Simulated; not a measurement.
# The cost of calculations on AlSiH2O

AlSiH2O has 5 atoms, and is taken here with a charge of −1 and with spin multiplicity 1. A run at the CCSD(T)/def2-TZVPPD level (170 basis functions) finished in 24 s, on 2 threads of an Arm Neoverse V2. Every run below took under a minute.

Neighbour distances: Al–Si 2.32 Å, Si–O 1.71 Å, Al–H 1.64 Å, O–H 0.96 Å. Single points, computed with an electronic-structure code. Settings: def2-TZVPPD (170 functions). Hardware for each run: 2 threads of an Arm Neoverse V2.

| Method | Energy (hartree) | Correlation energy (hartree) | HOMO–LUMO gap (eV) | Wall time | Notes |
| --- | --- | --- | --- | --- | --- |
| PBE-D4 | −608.03886 | – | – | 1.9 s |  |
| r²SCAN-D4 | −608.29943 | – | – | 3.6 s |  |
| B3LYP-D4 | −608.44214 | – | – | 3.1 s |  |
| PBE0-D4 | −608.07509 | – | 1.83 | 2.5 s |  |
| ωB97M-V | −608.32227 | – | – | 11 s |  |
| CCSD(T) | −607.38190 | −0.50415 | – | 24 s | 11 frozen orbitals |

With matching settings and hardware, r²SCAN-D4 took about 2.0 times as long as PBE-D4, ωB97M-V about 6.0 times and CCSD(T) about 13 times. The highest filled level lies above zero in at least one run, where the extra charge is then held only by the finite basis. The T1 diagnostic reaches 0.049, so coupled cluster is less dependable here than usual.

The CCSD(T) run was launched with `dft run in.yaml --threads 2 --pin off --events-out ev --progress --plain --max-ram 4352MiB`.

Times are wall-clock times, each measured once on a shared host, where other jobs can slow it. The program was a development build of December 2026, and later builds may differ in speed. Unless noted, its times include a search for a lower state from other starts. The results hold for the settings shown, and need not be converged.
